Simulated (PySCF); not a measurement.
How long does PBE0 take for C3H9BSi?

C3H9BSi (SMILES BCC(=C)[SiH3]) has 14 atoms, and is taken here as neutral and with spin multiplicity 1. An NMR calculation at the PBE0/pcSseg-1 level (137 basis functions) took 23 s in PySCF, on 1 thread of an Arm Neoverse N1. Every run below took under a minute.

Neighbour distances include: Si–C 1.89 Å, C–C 1.33 to 1.50 Å, B–C 1.57 Å, Si–H 1.46 to 1.47 Å. NMR calculation with field gradients, run with PySCF 2.14.0 (with in-house routines). Settings: pcSseg-1 (137 functions); density fitting. PBE0 took 23 s on 1 thread of an Arm Neoverse N1. Result: mean C shielding 74.4 ppm, mean H shielding 26.65 ppm, HOMO–LUMO gap 5.91 eV.

Another geometry was used too. Neighbour distances include: Si–C 1.89 Å, C–C 1.34 to 1.51 Å, B–C 1.56 Å, Si–H 1.46 to 1.47 Å. NMR calculation, computed with PySCF 2.14.0 (with in-house routines). Settings: pcSseg-1 (137 functions); density fitting. BP86 took 22 s on 1 thread of an Arm Neoverse V1. Result: mean C shielding 76.2 ppm, mean H shielding 27.06 ppm, HOMO–LUMO gap 4.50 eV.

Times are wall-clock times, each measured once on a host shared with other jobs, which makes it rough. The results hold for the settings shown, and need not be converged.
